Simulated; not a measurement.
# What PBE and CCSDT(Q) cost for AlGePH

AlGePH has 4 atoms, and is taken here with a charge of +1 and with spin multiplicity 5, which need not be its ground state. A run at the CCSDT(Q)/cc-pVDZ level (68 basis functions) took 62 s, on 1 thread of an Arm Neoverse V1. Every run below took under five minutes.

Neighbour distances: Ge–P 2.55 Å, Al–Ge 2.51 Å, Al–P 2.30 Å, Al–H 1.58 Å. Single points, run with an electronic-structure code. Settings: cc-pVDZ (68 functions); unrestricted. Hardware for each run: 1 thread of an Arm Neoverse V1.

| Method | Energy (hartree) | Correlation energy (hartree) | Wall time | Notes |
| --- | --- | --- | --- | --- |
| PBE | −2660.36084 | – | 9.0 s |  |
| r²SCAN | −2660.90129 | – | 14 s | also forces |
| HF | −2658.25942 | – | 2.9 s |  |
| B3LYP | −2661.04653 | – | 5.5 s |  |
| CAM-B3LYP | −2661.08369 | – | 6.5 s |  |
| r²SCAN0 | −2660.87719 | – | 12 s |  |
| B2PLYP | −2660.29909 | – | 6.5 s | 24 frozen orbitals |
| RPA@PBE | −2658.59307 | −0.37040 | 13 s | 24 frozen orbitals |
| CCSD(T) | −2658.48676 | −0.22734 | 16 s | 24 frozen orbitals; also forces |
| CCSDT(Q) | −2658.48922 | −0.22980 | 62 s | 24 frozen orbitals |

No ratio to PBE is drawn for the higher levels, because of different settings or searches for a lower state. CCSDT(Q) lies 2.46 millihartree below CCSD(T).

The CCSDT(Q) run was launched with `dft run in.yaml --threads 1 --pin off --events-out ev --progress --plain --max-ram 2393MiB`.

Times are wall-clock times, each measured once on a shared host, where other jobs can slow it. The times of the program are those of a development build of December 2026. Unless noted, its times include a search for a lower state from other starts. Results belong to these settings; their convergence is not shown here.
